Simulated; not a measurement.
# The cost of calculations on CH5GaO3

CH5GaO3 (SMILES O[CH2][Ga]([OH])[OH]) has 10 atoms, and is taken here as neutral and with spin multiplicity 1. A run at the CCSD(T)/def2-TZVPP level (242 basis functions) took 4.2 min, on 4 threads of an Arm Neoverse V2.

Neighbour distances include: Ga–O 1.78 to 1.79 Å, Ga–C 1.97 Å, C–O 1.41 Å, O–H 0.96 Å. Single points, run with an electronic-structure code. Each run used 4 threads of an Arm Neoverse V2.

| Method | Basis | Energy (hartree) | Correlation energy (hartree) | HOMO–LUMO gap (eV) | Dipole (D) | Wall time | Notes |
| --- | --- | --- | --- | --- | --- | --- | --- |
| LDA | def2-TZVPP (242 functions) | −2186.79985 | – | 4.64 | – | 1.4 s |  |
| revPBE-D4 | def2-TZVPP (242 functions) | −2191.60398 | – | 4.74 | – | 2.2 s |  |
| B97M-V | def2-TZVPP (242 functions) | −2191.36809 | – | 5.19 | – | 11 s |  |
| r²SCAN-D4 | def2-TZVPP (242 functions) | −2191.67058 | – | 5.38 | 1.95 | 5.5 s | also forces |
| HSE06-D4 | def2-TZVPP (242 functions) | −2191.26224 | – | 6.28 | – | 3.7 s |  |
| PBE0-D4 | def2-TZVPP (242 functions) | −2191.27529 | – | 7.06 | – | 3.5 s |  |
| ωB97X-V | def2-TZVPP (242 functions) | −2191.54589 | – | 11.41 | – | 8.5 s |  |
| PBE-QIDH | def2-TZVPP (242 functions) | −2190.90061 | – | – | – | 6.5 s | 13 frozen orbitals |
| MP2 | def2-QZVPP (467 functions) | −2190.28333 | −1.44765 | – | – | 26 s | 13 frozen orbitals |
| RPA@PBE | def2-TZVPP (242 functions) | −2190.42880 | −1.72516 | – | – | 6.5 s | 13 frozen orbitals |
| CCSD(T) | def2-TZVPP (242 functions) | −2189.96223 | −1.17992 | – | – | 4.2 min | 13 frozen orbitals |

With matching settings and hardware, PBE-QIDH/def2-TZVPP took about 4.8 times as long as LDA/def2-TZVPP, RPA@PBE/def2-TZVPP about 4.8 times and CCSD(T)/def2-TZVPP about 190 times. No ratio to LDA/def2-TZVPP is drawn for r²SCAN-D4/def2-TZVPP or MP2/def2-QZVPP, since the runs differ in settings.

The CCSD(T)/def2-TZVPP run was launched with `dft run in.yaml --threads 4 --pin off --events-out ev --progress --plain --max-ram 10444MiB`.

Each time is the wall time of a single run on a shared host, where other jobs can slow it. The program was a development build of December 2026, and later builds may differ in speed. Unless noted, its times include a search for a lower state from other starts. The results hold for the settings shown, and need not be converged.
